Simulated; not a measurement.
# Timings for LiBe32Se32: PBEsol and HSE06

The system is a supercell of composition LiBe32Se32. A run at the HSE06 level (65 atoms, 1×1×1 shifted k mesh) took 34 s, on one NVIDIA GB200 GPU and 8 threads of an Arm Neoverse V2. Every run below took under a minute.

Cell: 65 atoms, edges of 10.258 Å, angles of 90°, 16.60 Å³ per atom. Single point with forces, populations and analysis of states, run with an electronic-structure code. Settings: plane waves to 420 eV with PAW; a 1×1×1 shifted k mesh; spin-polarised; symmetry off. HSE06 took 34 s on one NVIDIA GB200 GPU and 8 threads of an Arm Neoverse V2. Result: largest force 0.053 eV/Å.

At one k point in this cell, the results of HSE06 may be off.

Starting cell: 65 atoms, edges of 10.258 Å, angles of 90°, 16.60 Å³ per atom. Its atoms' positions may differ from those above. Relaxation of the atoms, run with an electronic-structure code. Further output: populations. Settings: plane waves to 420 eV with PAW; a 1×1×1 shifted k mesh; spin-polarised; symmetry off. PBEsol took 5.2 s on one NVIDIA GB200 GPU and 8 threads of an Arm Neoverse V2. Result: gap 0.14 eV, net moment 1.00 μB.

The HSE06 run was launched with `dft run in.yaml --threads 8 --pin off --max-ram 118750MiB --runs-dir r --events-out ev --progress --plain --backend cuda --devices 0, --max-vram 170GiB`.

Times are wall-clock times, each measured once on a host shared with other jobs, which makes it rough. Other jobs may have used the GPU too. The program was a development build of December 2026, and later builds may differ in speed. With spin, its times can include a search for a lower state. Gaps lie between the cell's highest filled and lowest empty level on the k mesh. Results belong to these settings; their convergence is not shown here.
